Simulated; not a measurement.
# CH5BBrN at 8 levels of theory: results, times and hardware

CH5BBrN (SMILES NBCBr) has 9 atoms, and is taken here as neutral and with spin multiplicity 1. A run at the CCSD(T)/def2-TZVPP level (211 basis functions) needed 1.8 min, on 4 threads of an Arm Neoverse V1. Every run below took under five minutes.

Neighbour distances include: C–Br 1.95 Å, B–N 1.38 Å, B–C 1.57 Å, N–H 1.00 to 1.01 Å. Single points, run with an electronic-structure code. Each run used 4 threads of an Arm Neoverse V1.

| Method | Basis | Energy (hartree) | Correlation energy (hartree) | HOMO–LUMO gap (eV) | Dipole (D) | Wall time | Notes |
| --- | --- | --- | --- | --- | --- | --- | --- |
| PBE-D4 | def2-TZVPP (211 functions) | −2694.42417 | – | 5.62 | 1.72 | 2.3 s | also forces |
| r²SCAN-D4 | def2-TZVPP (211 functions) | −2694.88512 | – | 6.19 | 1.79 | 4.0 s | also forces |
| PBE0-D4 | def2-TZVPP (211 functions) | −2694.53063 | – | 7.91 | – | 2.6 s |  |
| ωB97M-V | def2-TZVPP (211 functions) | −2694.77002 | – | 12.08 | 1.73 | 11 s | also forces |
| ωB97X-V | def2-TZVPP (211 functions) | −2694.70303 | – | 12.46 | – | 7.0 s |  |
| B2PLYP | def2-TZVPP (211 functions) | −2694.48199 | – | – | – | 5.5 s | 12 frozen orbitals |
| MP2 | def2-QZVPP (410 functions) | −2693.60290 | −1.11729 | – | – | 19 s | 12 frozen orbitals |
| CCSD(T) | def2-TZVPP (211 functions) | −2693.25916 | −0.82862 | – | – | 1.8 min | 12 frozen orbitals |

With matching settings and hardware, r²SCAN-D4/def2-TZVPP took about 1.8 times as long as PBE-D4/def2-TZVPP, and ωB97M-V/def2-TZVPP about 4.7 times. No ratio to PBE-D4/def2-TZVPP is drawn for the other higher levels, since the runs differ in settings.

The CCSD(T)/def2-TZVPP run was launched with `dft run in.yaml --threads 4 --pin off --events-out ev --progress --plain --max-ram 10444MiB`.

Times are wall-clock times, each measured once on a host shared with other jobs, which makes it rough. The program was a development build of December 2026, and later builds may differ in speed. Unless noted, its times include a search for a lower state from other starts. The results hold for the settings shown, and need not be converged.
